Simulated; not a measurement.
# Ta8F39 at 2 levels of theory: results, times and hardware

The system is a supercell of composition Ta8F39 with a charge of +1 per cell. A run at the r²SCAN level (47 atoms, 3×3×3 k mesh) took 3.4 min, on 4 threads of an Arm Neoverse V1. Every run below took under ten minutes.

Starting cell: 47 atoms, edges of 9.678, 9.678 and 9.546 Å, angles of 64.6°, 64.6° and 95.9°, 14.53 Å³ per atom. Relaxation of the atoms, computed with an electronic-structure code. Further output: populations, fields on a grid and field gradients. Settings: plane waves to 420 eV with PAW; a 3×3×3 k mesh; no spin polarisation. PBE took 8.8 min on 4 threads of an Arm Neoverse V1. Result: gap 5.44 eV.

Cell: 47 atoms, edges of 9.678, 9.678 and 9.546 Å, angles of 64.6°, 64.6° and 95.9°, 14.53 Å³ per atom. Its atoms' positions may differ from those above. Single point with forces, stress, populations and field gradients, computed with an electronic-structure code. Settings: plane waves to 500 eV with PAW; a 3×3×3 k mesh; no spin polarisation. r²SCAN took 3.4 min on 4 threads of an Arm Neoverse V1. Result: gap 5.95 eV, largest force 0.491 eV/Å.

The r²SCAN run was launched with `dft run input.yaml --threads 4 --pin off --max-ram 8192MiB --backend cpu --events-out ev --progress --plain --runs-dir out`.

Each time is the wall time of a single run on a shared host, where other jobs can slow it. The program was a development build of December 2026, and later builds may differ in speed. Gaps lie between the cell's highest filled and lowest empty level on the k mesh. The results hold for the settings shown, and need not be converged.
